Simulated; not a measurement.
# The cost of calculations on BSi2H4OF

BSi2H4OF (SMILES FB1O[SiH2][SiH2]1) has 9 atoms, and is taken here as neutral and with spin multiplicity 1. A geometry optimisation at the PBE0-D4/def2-SVPD level (146 basis functions) finished in 46 s, on 1 thread of an Arm Neoverse V2. Every run below took under a minute.

Neighbour distances at the start include: Si–Si 2.35 Å, Si–O 1.77 Å, B–Si 2.06 Å, B–F 1.34 Å. Geometry optimisations, computed with an electronic-structure code. Settings: def2-SVPD (146 functions). Hardware for each run: 1 thread of an Arm Neoverse V2.
- HF: 35 s; energy −778.96936 hartree, dipole 2.55 D
- PBE0-D4: 46 s; energy −780.65171 hartree, dipole 2.35 D

No cost ratio is given, because of possibly different numbers of steps.

The PBE0-D4 run was launched with `dft run input.yaml --threads 1 --pin off --max-ram 2560MiB --backend cpu --events-out ev --progress --plain --runs-dir out`.

Each time is the wall time of a single run on a shared host, where other jobs can slow it. The times of the program are those of a development build of December 2026. Unless noted, its times include a search for a lower state from other starts. Results belong to these settings; their convergence is not shown here.
